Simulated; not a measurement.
Timings for C2H7BO: PBE, CCSD(T) and more

C2H7BO has 11 atoms, and is taken here as neutral and with spin multiplicity 1. A run at the CCSD(T)/def2-TZVPP level (222 basis functions) needed 60 s, on 4 threads of an Arm Neoverse V1. Every run below took under five minutes.

Neighbour distances include: C–O 1.43 Å, B–O 1.54 Å, B–C 1.45 Å, O–H 1.18 Å. The geometry comes from a search for a transition state. Single points, run with an electronic-structure code. Each run used 4 threads of an Arm Neoverse V1.

Method     Basis                       Energy (hartree)  Correlation energy (hartree)  HOMO–LUMO gap (eV)  Wall time  Notes
BLYP-D4    def2-TZVPP (222 functions)  −180.42448        –                             –                   1.6 s
PBE-D4     def2-TZVPP (222 functions)  −180.25433        –                             –                   1.4 s
B97M-V     def2-TZVPP (222 functions)  −180.46956        –                             –                   6.5 s
r²SCAN-D4  def2-TZVPP (222 functions)  −180.37876        –                             –                   2.9 s
HF         STO-3G (27 functions)       −176.95700        –                             –                   0.10 s
B3LYP-D4   def2-TZVPP (222 functions)  −180.50643        –                             –                   1.6 s
PBE0-D4    def2-TZVPP (222 functions)  −180.26969        –                             6.50                1.8 s
ωB97M-V    def2-TZVPP (222 functions)  −180.39268        –                             –                   5.5 s
B2PLYP     def2-TZVPP (222 functions)  −180.32732        –                             –                   3.2 s      4 frozen orbitals
MP2        def2-QZVPP (438 functions)  −180.09806        −0.76793                      –                   15 s       4 frozen orbitals
RPA@PBE    def2-TZVPP (222 functions)  −180.46726        −1.18887                      –                   3.8 s      4 frozen orbitals
CCSD(T)    def2-TZVPP (222 functions)  −180.10503        −0.78359                      –                   60 s       4 frozen orbitals

With matching settings and hardware, B2PLYP/def2-TZVPP took about 2.3 times as long as PBE-D4/def2-TZVPP, RPA@PBE/def2-TZVPP about 2.7 times and CCSD(T)/def2-TZVPP about 43 times. No ratio to PBE-D4/def2-TZVPP is drawn for MP2/def2-QZVPP, since the runs differ in settings.

The CCSD(T)/def2-TZVPP run was launched with:
    dft run in.yaml --threads 4 --pin off --events-out ev --progress --plain --max-ram 9574MiB

Times are wall-clock times, each measured once on a shared host, where other jobs can slow it. The program was a development build of December 2026, and later builds may differ in speed. Unless noted, its times include a search for a lower state from other starts. Results belong to these settings; their convergence is not shown here.
